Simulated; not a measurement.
# How long does r²SCAN take for CH4AlBSn?

CH4AlBSn has 8 atoms, and is taken here as neutral and with spin multiplicity 1. A run at the r²SCAN-D4/def2-SVP level (92 basis functions) finished in 6.0 s, on 1 thread of an AMD EPYC (Zen 3). Every run below took under ten seconds.

Neighbour distances include: Sn–C 2.18 Å, Al–B 2.06 Å, B–C 1.40 Å, Sn–H 1.96 Å. Single points, run with an electronic-structure code. Each one ran with 1 thread of an AMD EPYC (Zen 3).
- r²SCAN-D4 (def2-SVP, 92 functions; no search from other starts; core potential): 6.0 s; energy −521.89223 hartree
- HF (STO-3G, 50 functions): 2.3 s; energy −6266.26856 hartree

No cost ratio is given, since the runs differ in settings.

The r²SCAN-D4/def2-SVP run was launched with `dft run input.yaml --threads 1 --pin off --max-ram 2610MiB --events-out events.jsonl --progress --plain --runs-dir runs`.

Times are wall-clock times, each measured once on a shared host, where other jobs can slow it. The times of the program are those of a development build of December 2026. Unless noted, its times include a search for a lower state from other starts. Results belong to these settings; their convergence is not shown here.
